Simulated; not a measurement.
The cost of calculations on As6P2

As6P2 has 8 atoms, and is taken here as neutral and with spin multiplicity 1. A run at the PBE0-D4/def2-TZVP level (362 basis functions) finished in 37 s, on 4 threads of an Arm Neoverse V1, building on an earlier run. Every run below took under a minute.

Neighbour distances: As–As 2.27 to 2.53 Å, As–P 2.36 to 2.42 Å. Single points, computed with an electronic-structure code. Settings: def2-TZVP (362 functions); no search from other starts; started from an earlier run. Each one ran with 4 threads of an Arm Neoverse V1.

Method     Energy (hartree)  HOMO–LUMO gap (eV)  Dipole (D)  Wall time  Notes
PBE-D4     −14095.89079      1.40                0.71        14 s       also forces
r²SCAN-D4  −14098.05724      1.55                –           25 s
PBE0-D4    −14096.29645      2.79                –           37 s

No ratio to PBE-D4 is drawn for r²SCAN-D4 or PBE0-D4, since the runs differ in settings.

The PBE0-D4 run was launched with:
    dft run in.yaml --threads 4 --pin off --events-out ev --progress --plain --max-ram 6963MiB

Times are wall-clock times, each measured once on a host shared with other jobs, which makes it rough. The program was a development build of December 2026, and later builds may differ in speed. Results belong to these settings; their convergence is not shown here.
